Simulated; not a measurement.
# What PBEsol and HSE06 cost for Al143N144

The system is a supercell of composition Al143N144 with a charge of +1 per cell. A run at the HSE06 level (287 atoms, 1×1×1 shifted k mesh) took 8.8 min, on one NVIDIA GB300 GPU and 8 threads of an Arm Neoverse V2. Every run below took under ten minutes.

Cell: 287 atoms, edges of 12.455, 16.180 and 14.951 Å, angles of 90°, 10.50 Å³ per atom. Single point with forces, populations and analysis of states, run with an electronic-structure code. Settings: plane waves to 420 eV with PAW; a 1×1×1 shifted k mesh; no spin polarisation; symmetry off. HSE06 took 8.8 min on one NVIDIA GB300 GPU and 8 threads of an Arm Neoverse V2. Result: gap 0.26 eV, largest force 0.455 eV/Å.

Starting cell: 287 atoms, edges of 12.455, 16.180 and 14.951 Å, angles of 90°, 10.50 Å³ per atom. Its atoms' positions may differ from those above. Relaxation of the atoms, run with an electronic-structure code. Further output: populations. Settings: plane waves to 420 eV with PAW; a 1×1×1 shifted k mesh; no spin polarisation; symmetry off. PBEsol took 32 s on one NVIDIA GB300 GPU and 8 threads of an Arm Neoverse V2. Result: gap 0.04 eV.

The HSE06 run was launched with `dft run in.yaml --threads 8 --pin off --max-ram 118750MiB --runs-dir r --events-out ev --progress --plain --backend cuda --devices 0,`.

Times are wall-clock times, each measured once on a host shared with other jobs, which makes it rough. Other jobs may have used the GPU too. The times of the program are those of a development build of December 2026. Gaps lie between the cell's highest filled and lowest empty level on the k mesh. Results belong to these settings; their convergence is not shown here.
